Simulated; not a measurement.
# What PBE and HSE06 cost for Si15C16H

The system is a supercell of composition Si15C16H with a charge of −2 per cell. A run at the HSE06 level (32 atoms, 1×1×1 shifted k mesh) finished in 58 s, on one NVIDIA H100 GPU and 2 threads of an AMD EPYC 7R13 (Zen 3), building on an earlier run. Every run below took under a minute.

Cell: 32 atoms, edges of 6.188, 6.188 and 10.129 Å, angles of 90°, 90° and 120°, 10.50 Å³ per atom. Single points with forces, run with an electronic-structure code. Settings: a 1×1×1 shifted k mesh; spin-polarised; total moment held. Hardware for each run: one NVIDIA H100 GPU and 2 threads of an AMD EPYC 7R13 (Zen 3).

| Method | Basis | Gap (eV) | Largest force (eV/Å) | Net moment (μB) | Wall time | Notes |
| --- | --- | --- | --- | --- | --- | --- |
| PBE | PAW (an earlier set), 550 eV | 0.68 | 0.012 | 1.00 | 4.3 s |  |
| r²SCAN | PAW (an earlier set), 500 eV | 1.08 | 0.224 | 1.00 | 21 s |  |
| HSE06 | PAW (an earlier set), 420 eV | – | 0.255 | – | 58 s | started from an earlier run; also populations, field gradients and analysis of states |

No ratio to PBE is drawn for r²SCAN or HSE06, since the runs differ in settings. At one k point in this cell, the results of HSE06 may be off.

Times are wall-clock times, each measured once on a host shared with other jobs, which makes it rough. Other jobs may have used the GPU too. The times of the program are those of a development build of December 2026. With spin, its times can include a search for a lower state. Gaps lie between the cell's highest filled and lowest empty level on the k mesh. The 1×1×1 mesh is coarse, and a denser one would cost more. The results hold for the settings shown, and need not be converged.
